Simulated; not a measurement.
# Timings for V4O3: PBE, MP2 and more

V4O3 has 7 atoms, and is taken here as neutral and with spin multiplicity 1. A run at the MP2/def2-TZVP level (273 basis functions) needed 2.2 min, on 4 threads of an Arm Neoverse V2, building on an earlier run. Every run below took under five minutes.

Neighbour distances: V–V 2.25 to 2.38 Å, V–O 1.81 Å. Single points, run with an electronic-structure code. Settings: def2-TZVP (273 functions); no search from other starts; started from an earlier run. Each run used 4 threads of an Arm Neoverse V2.

| Method | Energy (hartree) | Correlation energy (hartree) | HOMO–LUMO gap (eV) | Dipole (D) | Wall time | Notes |
| --- | --- | --- | --- | --- | --- | --- |
| LDA | −3991.97674 | – | 0.71 | – | 3.3 s |  |
| PBE-D4 | −4000.91926 | – | 0.73 | 3.80 | 7.5 s | also forces |
| r²SCAN-D4 | −4001.73347 | – | 0.90 | – | 16 s |  |
| BHLYP-D4 | −4001.34702 | – | 4.12 | – | 2.0 min |  |
| PBE0-D4 | −4000.73771 | – | 2.43 | – | 29 s |  |
| PBE-QIDH | −4000.08914 | – | – | – | 1.8 min | 23 frozen orbitals |
| MP2 | −3998.37123 | −2.56683 | – | – | 2.2 min | 23 frozen orbitals |

No ratio to PBE-D4 is drawn for the higher levels, since the runs differ in settings.

The MP2 run was launched with `dft run in.yaml --threads 4 --pin off --events-out ev --progress --plain --max-ram 4787MiB`.

Each time is the wall time of a single run on a shared host, where other jobs can slow it. The times of the program are those of a development build of December 2026. The results hold for the settings shown, and need not be converged.
